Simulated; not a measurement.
How long does r²SCAN take for TaH3?

The system is a crystal of composition TaH3. A run at the r²SCAN level (8 atoms, 12×12×6 k mesh) took 20 s, on 1 thread of an Intel Xeon Platinum 8488C (Sapphire Rapids).

Starting cell: 8 atoms, space group Cmcm, edges of 4.251, 4.251 and 4.296 Å, angles of 90°, 90° and 91.5°, 9.70 Å³ per atom. Relaxation of cell and atoms, computed with an electronic-structure code. Settings: plane waves to 420 eV with PAW; a 3×3×3 k mesh; no spin polarisation. PBE took 23 s on 1 thread of an Intel Xeon Platinum 8488C (Sapphire Rapids). Result: relaxed volume 14.76 Å³/atom, no gap.

Another cell: 8 atoms, space group Cmcm, edges of 3.630, 3.630 and 5.851 Å, angles of 90°, 90° and 132.4°, 7.11 Å³ per atom. Single point with forces and stress, run with an electronic-structure code. Settings: plane waves to 500 eV with PAW; a 12×12×6 k mesh; no spin polarisation. r²SCAN took 20 s on 1 thread of an Intel Xeon Platinum 8488C (Sapphire Rapids). Result: no gap, pressure −2.6 GPa, largest force 0.125 eV/Å.

The r²SCAN run was launched with:
    dft run input.yaml --threads 1 --pin off --max-ram 2560MiB --backend cpu --events-out ev --progress --plain --runs-dir out

Times are wall-clock times, each measured once on a host shared with other jobs, which makes it rough. The times of the program are those of a development build of December 2026. The 3×3×3 mesh is coarse, and a denser one would cost more. Results belong to these settings; their convergence is not shown here.
